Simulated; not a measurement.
# In5Al3As8: results and run times by method

The system is a periodic cell of composition In5Al3As8. A run at the HSE06 level (64 atoms, 1×1×1 shifted k mesh) finished in 75 s, on one NVIDIA H100 GPU and 4 threads of an AMD EPYC 7R13 (Zen 3). Every run below took under five minutes.

Cell: 64 atoms, space group P1, edges of 11.851 Å, angles of 90°, 26.01 Å³ per atom. Single point with forces, populations and analysis of states, computed with an electronic-structure code. Settings: plane waves to 420 eV with PAW; a 1×1×1 shifted k mesh; no spin polarisation; symmetry off. HSE06 took 75 s on one NVIDIA H100 GPU and 4 threads of an AMD EPYC 7R13 (Zen 3). Result: gap 2.29 eV, largest force 0.035 eV/Å.

Starting cell: 64 atoms, space group P1, edges of 11.861 Å, angles of 90°, 26.07 Å³ per atom. Relaxation of the atoms and part of the cell, run with an electronic-structure code. Further output: populations. Settings: plane waves to 420 eV with PAW; a 1×1×1 shifted k mesh; no spin polarisation; symmetry off. PBEsol took 18 s on one NVIDIA H100 GPU and 4 threads of an AMD EPYC 7R13 (Zen 3). Result: relaxed volume 26.01 Å³/atom, gap 1.45 eV.

The HSE06 run was launched with `dft run in.yaml --threads 4 --pin off --max-ram 42750MiB --runs-dir r --events-out ev --progress --plain --backend cuda --devices 0, --max-vram 37GiB`.

Times are wall-clock times, each measured once on a host shared with other jobs, which makes it rough. Other jobs may have used the GPU too. The program was a development build of December 2026, and later builds may differ in speed. Gaps are read on the k mesh, which can miss the band edges. Results belong to these settings; their convergence is not shown here.
